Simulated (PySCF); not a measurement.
# C7H9NO: results and run times by method

C7H9NO (SMILES C=C(C)C#CC(=O)NC) has 18 atoms, and is taken here as neutral and with spin multiplicity 1. A TDDFT calculation at the PBE0/def2-SVPD level (255 basis functions) took 45 s in PySCF, on 1 thread of an Arm Neoverse V2. Every run below took under a minute.

Neighbour distances include: C–O 1.21 Å, C–N 1.36 to 1.44 Å, C–C 1.21 to 1.50 Å, N–H 1.01 Å. TDDFT calculations with polarisability, run with PySCF 2.14.0 (with in-house routines). Settings: density fitting. Each one ran with 1 thread of an Arm Neoverse V2.
- BP86 (def2-SVP, 171 functions; 1 singlet and 5 triplets): 25 s; lowest singlet excitation 3.65 eV, HOMO–LUMO gap 3.56 eV
- PBE0 (def2-SVPD, 255 functions; 6 singlets and 2 triplets): 45 s; lowest singlet excitation 4.49 eV, HOMO–LUMO gap 5.67 eV

No cost ratio is given, since the runs differ in settings.

Times are wall-clock times, each measured once on a shared host, where other jobs can slow it. Results belong to these settings; their convergence is not shown here.
